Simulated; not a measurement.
# How long does CCSD(T) take for C8S?

C8S has 9 atoms, and is taken here with a charge of +1 and with spin multiplicity 2. A run at the CCSD(T)/def2-SVP level (130 basis functions) finished in 77 s, on 4 threads of an Arm Neoverse V2, building on an earlier run. Every run below took under five minutes.

Neighbour distances: C–S 1.64 Å, C–C 1.25 to 1.32 Å. Single points, computed with an electronic-structure code. Settings: unrestricted; no search from other starts; started from an earlier run. Hardware for each run: 4 threads of an Arm Neoverse V2.

| Method | Basis | Energy (hartree) | Correlation energy (hartree) | Wall time | Notes |
| --- | --- | --- | --- | --- | --- |
| LDA | def2-TZVP (285 functions) | −698.19768 | – | 7.0 s |  |
| PBE-D4 | def2-TZVP (285 functions) | −701.83344 | – | 12 s | also forces |
| r²SCAN-D4 | def2-TZVP (285 functions) | −702.16007 | – | 23 s |  |
| HF | def2-TZVP (285 functions) | −699.85379 | – | 18 s |  |
| HSE06-D4 | def2-TZVP (285 functions) | −701.81041 | – | 21 s |  |
| PBE0-D4 | def2-TZVP (285 functions) | −701.83166 | – | 20 s |  |
| MP2 | def2-TZVP (285 functions) | −700.94755 | −1.09375 | 14 s | 13 frozen orbitals |
| CCSD(T) | def2-SVP (130 functions) | −700.45110 | −1.09255 | 77 s | 13 frozen orbitals |

No ratio to PBE-D4/def2-TZVP is drawn for the higher levels, since the runs differ in settings. ⟨S²⟩ of the unrestricted determinant reaches 3.05, against 0.75 for a pure spin state. The T1 diagnostic reaches 0.072, so coupled cluster is less dependable here than usual.

The CCSD(T)/def2-SVP run was launched with `dft run in.yaml --threads 4 --pin off --events-out ev --progress --plain --max-ram 4787MiB`.

Times are wall-clock times, each measured once on a shared host, where other jobs can slow it. The times of the program are those of a development build of December 2026. The results hold for the settings shown, and need not be converged.
